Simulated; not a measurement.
# BNH2Se at 3 levels of theory: results, times and hardware

BNH2Se (SMILES B1N[Se]1) has 5 atoms, and is taken here as neutral and with spin multiplicity 1. A run at the CCSD(T)/def2-TZVPP level (138 basis functions) finished in 36 s, on 1 thread of an Arm Neoverse V1. Every run below took under a minute.

Neighbour distances include: N–Se 1.99 Å, B–Se 1.91 Å, B–N 1.36 Å, N–H 1.00 Å. Single points, computed with an electronic-structure code. Each one ran with 1 thread of an Arm Neoverse V1.

| Method | Basis | Energy (hartree) | Wall time | Notes |
| --- | --- | --- | --- | --- |
| r²SCAN-D4 | def2-SVP (70 functions) | −2481.92954 | 1.6 s | no search from other starts |
| HF | STO-3G (30 functions) | −2452.79697 | 0.16 s |  |

No cost ratio is given, since the runs differ in settings.

Another geometry was used too. Neighbour distances include: N–Se 2.00 Å, B–Se 1.94 Å, B–N 1.37 Å, N–H 1.02 Å. Single point, computed with an electronic-structure code. Settings: def2-TZVPP (138 functions). CCSD(T) (11 frozen orbitals) took 36 s on 1 thread of an Arm Neoverse V1. Result: energy −2480.76308 hartree, correlation energy −0.61371 hartree.

The CCSD(T)/def2-TZVPP run was launched with `dft run input.yaml --threads 1 --pin off --max-ram 2610MiB --events-out events.jsonl --progress --plain --runs-dir runs`.

Times are wall-clock times, each measured once on a host shared with other jobs, which makes it rough. The times of the program are those of a development build of December 2026. Unless noted, its times include a search for a lower state from other starts. The results hold for the settings shown, and need not be converged.
